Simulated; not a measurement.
Timings for AlSiH5F2: PBE, CCSD(T) and more

AlSiH5F2 has 9 atoms, and is taken here as neutral and with spin multiplicity 1. A run at the CCSD(T)/def2-TZVPP level (216 basis functions) finished in 53 s, on 4 threads of an Arm Neoverse V2. Every run below took under a minute.

Neighbour distances: Al–Si 2.43 Å, Al–F 1.65 Å, Si–H 1.49 Å, H–H 0.75 Å. No bond of normal length joins AlSiH3F2 and H2, which come within 2.36 Å. The geometry need not be a minimum. Single points, run with an electronic-structure code. Each run used 4 threads of an Arm Neoverse V2.

Method     Basis                       Energy (hartree)  Correlation energy (hartree)  HOMO–LUMO gap (eV)  Wall time  Notes
BLYP-D4    def2-TZVPP (216 functions)  −734.83811        –                             –                   1.3 s
PBE-D4     def2-TZVPP (216 functions)  −734.36245        –                             –                   1.3 s
B97M-V     def2-TZVPP (216 functions)  −734.64037        –                             –                   7.0 s
r²SCAN-D4  def2-TZVPP (216 functions)  −734.71158        –                             –                   2.9 s
HF         STO-3G (33 functions)       −723.63367        –                             –                   0.10 s
B3LYP-D4   def2-TZVPP (216 functions)  −734.91032        –                             –                   1.7 s
PBE0-D4    def2-TZVPP (216 functions)  −734.41661        –                             7.45                1.9 s
ωB97M-V    def2-TZVPP (216 functions)  −734.74360        –                             –                   6.0 s
B2PLYP     def2-TZVPP (216 functions)  −734.50379        –                             –                   3.2 s      12 frozen orbitals
MP2        def2-QZVPP (404 functions)  −733.70415        −0.80237                      –                   11 s       12 frozen orbitals
RPA@PBE    def2-TZVPP (216 functions)  −734.02631        −1.21066                      –                   3.0 s      12 frozen orbitals
CCSD(T)    def2-TZVPP (216 functions)  −733.66734        −0.79267                      –                   53 s       12 frozen orbitals

At the same numerical settings on the same kind of machine, B2PLYP/def2-TZVPP took about 2.5 times as long as PBE-D4/def2-TZVPP, RPA@PBE/def2-TZVPP about 2.3 times and CCSD(T)/def2-TZVPP about 40 times. No ratio to PBE-D4/def2-TZVPP is drawn for MP2/def2-QZVPP, since the runs differ in settings.

The CCSD(T)/def2-TZVPP run was launched with:
    dft run in.yaml --threads 4 --pin off --events-out ev --progress --plain --max-ram 9574MiB

Times are wall-clock times, each measured once on a shared host, where other jobs can slow it. The program was a development build of December 2026, and later builds may differ in speed. Unless noted, its times include a search for a lower state from other starts. The results hold for the settings shown, and need not be converged.
